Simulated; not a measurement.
# Timings for Na4AlO: PBE and r²SCAN

The system is a crystal of composition Na4AlO. A run at the r²SCAN level (12 atoms, 6×6×6 k mesh) needed 78 s, on 1 thread of an Intel Xeon at 2.7 GHz.

Cell: 12 atoms, space group P4/mcc, edges of 6.569, 6.569 and 6.062 Å, angles of 90°, 21.80 Å³ per atom. Single points with forces and stress, run with an electronic-structure code. Settings: a 6×6×6 k mesh; no spin polarisation. Hardware for each run: 1 thread of an Intel Xeon at 2.7 GHz.

| Method | Basis | Gap (eV) | Pressure (GPa) | Largest force (eV/Å) | Wall time | Notes |
| --- | --- | --- | --- | --- | --- | --- |
| PBE | PAW, 420 eV | none | 0.0 | 0.002 | 2.9 min | also bands on a path, DOS, populations and fields on a grid |
| r²SCAN | PAW, 500 eV | none | −1.0 | 0.176 | 78 s |  |

No ratio is drawn from the two times, since the runs differ in settings.

The r²SCAN run was launched with `dft run input.yaml --threads 1 --pin off --max-ram 2560MiB --backend cpu --events-out ev --progress --plain --runs-dir out`.

Each time is the wall time of a single run on a shared host, where other jobs can slow it. The times of the program are those of a development build of December 2026. Results belong to these settings; their convergence is not shown here.
